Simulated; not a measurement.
# How long does r²SCAN take for CH4BN?

CH4BN (SMILES [BH2-]1C=[NH+]1) has 7 atoms, and is taken here as neutral and with spin multiplicity 1. A run at the r²SCAN-D4/def2-SVP level (62 basis functions) finished in 1.9 s, on 2 threads of an Intel Xeon at 2.5 GHz (Skylake/Cascade Lake). Every run below took under ten seconds.

Neighbour distances include: C–N 1.26 Å, B–N 1.58 Å, B–C 1.56 Å, N–H 1.01 Å. Single points, run with an electronic-structure code. Each run used 2 threads of an Intel Xeon at 2.5 GHz (Skylake/Cascade Lake).
- r²SCAN-D4 (def2-SVP, 62 functions; no search from other starts): 1.9 s; energy −119.88000 hartree
- HF (STO-3G, 19 functions): 0.46 s; energy −117.76474 hartree

No ratio is drawn from the two times, since the runs differ in settings.

The r²SCAN-D4/def2-SVP run was launched with `dft run input.yaml --threads 2 --pin off --max-ram 4350MiB --events-out events.jsonl --progress --plain --runs-dir runs`.

Times are wall-clock times, each measured once on a shared host, where other jobs can slow it. The program was a development build of December 2026, and later builds may differ in speed. Unless noted, its times include a search for a lower state from other starts. The results hold for the settings shown, and need not be converged.
